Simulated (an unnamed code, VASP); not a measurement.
# How long does r²SCAN take for LuAs3?

The system is a crystal of composition LuAs3. A relaxation of cell and atoms at the r²SCAN level (4 atoms, 9×9×9 k mesh) finished in 44 min in VASP, with 1 MPI rank on an AMD EPYC (Zen 5).

Starting cell: 4 atoms, space group Pm-3m, edges of 4.510 Å, angles of 90°, 22.93 Å³ per atom. Relaxation of cell and atoms, run with VASP 6.6.1. Settings: plane waves to 660 eV with PAW (As, Lu); a 9×9×9 k mesh; no spin polarisation. r²SCAN took 44 min with 1 MPI rank on an AMD EPYC (Zen 5). Result: relaxed volume 19.95 Å³/atom, no gap.

The time of r²SCAN includes a first relaxation with PBE, which took 17 min.

Starting cell: 8 atoms, space group Pm-3m, edges of 5.910 Å, angles of 90°, 25.80 Å³ per atom. Relaxation of cell and atoms, run with the unnamed code. Settings: plane waves to 420 eV with PAW; a 4×4×4 k mesh; no spin polarisation. PBE result: relaxed volume 52.87 Å³/atom, no gap.

Each step of the r²SCAN run was launched with `mpirun -np 1 vasp_std > vasp.out`.

Each time is the wall time of a single run on a shared host, where other jobs can slow it. The results hold for the settings shown, and need not be converged.
